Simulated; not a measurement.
# C4H5OP: results and run times by method

C4H5OP (SMILES Cc1cpco1) has 11 atoms, and is taken here as neutral and with spin multiplicity 3, which need not be its ground state. A run at the PBE0/def2-SVPD level (167 basis functions) finished in 10 s, on 2 threads of an Intel Xeon at 2.7 GHz. Every run below took under a minute.

Neighbour distances: C–P 1.71 to 1.78 Å, C–O 1.35 to 1.36 Å, C–C 1.37 to 1.49 Å, C–H 1.09 to 1.10 Å. Single point, computed with an electronic-structure code. Settings: def2-SVPD (167 functions); unrestricted. PBE0 took 10 s on 2 threads of an Intel Xeon at 2.7 GHz. Result: energy −571.22088 hartree.

Another geometry was used too. Neighbour distances: C–P 1.71 to 1.77 Å, C–O 1.34 Å, C–C 1.36 to 1.49 Å, C–H 1.07 to 1.09 Å. Single point, computed with an electronic-structure code. Settings: def2-SVP (113 functions); unrestricted; no search from other starts. r²SCAN-D4 took 5.4 s on 2 threads of an Intel Xeon at 2.7 GHz. Result: energy −571.44045 hartree.

The PBE0/def2-SVPD run was launched with `dft run input.yaml --threads 2 --pin off --max-ram 4350MiB --events-out events.jsonl --progress --plain --runs-dir runs`.

Each time is the wall time of a single run on a host shared with other jobs, which makes it rough. The program was a development build of December 2026, and later builds may differ in speed. Unless noted, its times include a search for a lower state from other starts. The results hold for the settings shown, and need not be converged.
